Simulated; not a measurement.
The cost of calculations on Na2GaCPO7

The system is a periodic cell of composition Na2GaCPO7. A run at the r²SCAN level (24 atoms, 4×3×3 k mesh) finished in 84 s, on 1 thread of an AMD EPYC 7R43 (Zen 3). Every run below took under five minutes.

Cell: 24 atoms, space group P2_1/m, edges of 5.175, 6.526 and 8.964 Å, angles of 90°, 90.5° and 90°, 12.61 Å³ per atom. Single points with forces, stress, populations and field gradients, computed with an electronic-structure code. Settings: a 4×3×3 k mesh; no spin polarisation. Hardware for each run: 1 thread of an AMD EPYC 7R43 (Zen 3).

Method  Basis        Gap (eV)  Pressure (GPa)  Largest force (eV/Å)  Wall time  Notes
PBE     PAW, 420 eV  3.81      0.1             0.720                 54 s       also fields on a grid
r²SCAN  PAW, 500 eV  4.43      −4.9            1.258                 84 s

No cost ratio is given, since the runs differ in settings. The forces show that the atoms are well away from equilibrium.

The r²SCAN run was launched with:
    dft run input.yaml --threads 1 --pin off --max-ram 2560MiB --backend cpu --events-out ev --progress --plain --runs-dir out

Each time is the wall time of a single run on a shared host, where other jobs can slow it. The times of the program are those of a development build of December 2026. Gaps are read on the k mesh, which can miss the band edges. Results belong to these settings; their convergence is not shown here.
